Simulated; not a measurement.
# How long does HSE06 take for GeSi23O48?

The system is a supercell of composition GeSi23O48 with a charge of −1 per cell. A run at the HSE06 level (72 atoms, 1×1×1 k mesh) finished in 87 s, on 8 threads of an Intel Xeon Platinum 8488C (Sapphire Rapids), building on an earlier run. Every run below took under five minutes.

Cell: 72 atoms, edges of 10.042, 10.042 and 11.019 Å, angles of 90°, 90° and 120°, 13.36 Å³ per atom. Single points with forces, run with an electronic-structure code. Settings: a 1×1×1 k mesh; spin-polarised; total moment held. Each run used 8 threads of an Intel Xeon Platinum 8488C (Sapphire Rapids).

| Method | Basis | Gap (eV) | Largest force (eV/Å) | Net moment (μB) | Wall time | Notes |
| --- | --- | --- | --- | --- | --- | --- |
| PBE | PAW (an earlier set), 420 eV | 0.77 | 0.022 | 1.00 | 2.9 s | started from an earlier run |
| r²SCAN | PAW (an earlier set), 500 eV | 1.35 | 0.388 | 1.00 | 15 s |  |
| HSE06 | PAW (an earlier set), 420 eV | 2.11 | 0.554 | 1.00 | 87 s | started from an earlier run; also populations, field gradients and analysis of states |

No ratio to PBE is drawn for r²SCAN or HSE06, since the runs differ in settings. From PBE to HSE06 the gap goes from 0.77 to 2.11 eV.

The HSE06 run was launched with `dft run input.yaml --threads 8 --pin off --max-ram 18841MiB --backend cpu --events-out ev --progress --plain --runs-dir out`.

Each time is the wall time of a single run on a shared host, where other jobs can slow it. The program was a development build of December 2026, and later builds may differ in speed. With spin, its times can include a search for a lower state. Gaps lie between the cell's highest filled and lowest empty level on the k mesh. The 1×1×1 mesh is coarse, and a denser one would cost more. Results belong to these settings; their convergence is not shown here.
